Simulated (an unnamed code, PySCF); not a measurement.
Timings for C4H5FSe: r²SCAN and more

C4H5FSe (SMILES FC1CC1C=[Se]) has 11 atoms, and is taken here as neutral and with spin multiplicity 1. A TDDFT calculation at the PBE0/def2-SVPD level (184 basis functions) finished in PySCF.

Neighbour distances: C–Se 1.76 Å, C–F 1.35 Å, C–C 1.45 to 1.52 Å, C–H 1.08 Å. Single points, run with the unnamed code. Each run used 2 threads of an Intel Xeon at 2.7 GHz.

Method     Basis                     Energy (hartree)  Wall time  Notes
r²SCAN-D4  def2-SVP (127 functions)  −2656.14250       3.9 s      no search from other starts
HF         STO-3G (48 functions)     −2624.03565       0.78 s

No cost ratio is given, since the runs differ in settings.

Another geometry was used too. Neighbour distances: C–Se 1.76 Å, C–F 1.35 Å, C–C 1.45 to 1.52 Å, C–H 1.08 to 1.09 Å. TDDFT calculation with polarisability, computed with PySCF 2.14.0 (with in-house routines). Settings: def2-SVPD (184 functions); density fitting; PBE0 (6 singlets and 2 triplets). Result: lowest singlet excitation 2.18 eV, HOMO–LUMO gap 3.81 eV.

The r²SCAN-D4/def2-SVP run was launched with:
    dft run input.yaml --threads 2 --pin off --max-ram 4350MiB --events-out events.jsonl --progress --plain --runs-dir runs

Each time is the wall time of a single run on a shared host, where other jobs can slow it. The unnamed code was a development build of December 2026, and later builds may differ in speed. Unless noted, its times include a search for a lower state from other starts. The results hold for the settings shown, and need not be converged.
